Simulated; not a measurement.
# What PBEsol and HSE06 cost for Si54O108F

The system is a supercell of composition Si54O108F. A run at the HSE06 level (163 atoms, 1×1×1 shifted k mesh) took 2.7 min, on one NVIDIA GB200 GPU and 8 threads of an Arm Neoverse V2.

Cell: 163 atoms, edges of 14.852, 14.852 and 10.886 Å, angles of 90°, 90° and 120°, 12.76 Å³ per atom. Single point with forces, populations and analysis of states, run with an electronic-structure code. Settings: plane waves to 420 eV with PAW; a 1×1×1 shifted k mesh; spin-polarised; symmetry off. HSE06 took 2.7 min on one NVIDIA GB200 GPU and 8 threads of an Arm Neoverse V2. Result: gap 2.85 eV, largest force 0.511 eV/Å, net moment 1.00 μB.

The forces show that the atoms are well away from equilibrium.

Starting cell: 163 atoms, edges of 14.852, 14.852 and 10.886 Å, angles of 90°, 90° and 120°, 12.76 Å³ per atom. Its atoms' positions may differ from those above. Relaxation of the atoms, run with an electronic-structure code. Further output: populations. Settings: plane waves to 420 eV with PAW; a 1×1×1 shifted k mesh; spin-polarised; symmetry off. PBEsol took 27 s on one NVIDIA GB200 GPU and 8 threads of an Arm Neoverse V2. Result: gap 0.76 eV, net moment 1.00 μB.

The HSE06 run was launched with `dft run in.yaml --threads 8 --pin off --max-ram 118750MiB --runs-dir r --events-out ev --progress --plain --backend cuda --devices 0, --max-vram 170GiB`.

Times are wall-clock times, each measured once on a shared host, where other jobs can slow it. Other jobs may have used the GPU too. The program was a development build of December 2026, and later builds may differ in speed. With spin, its times can include a search for a lower state. Gaps lie between the cell's highest filled and lowest empty level on the k mesh. Results belong to these settings; their convergence is not shown here.
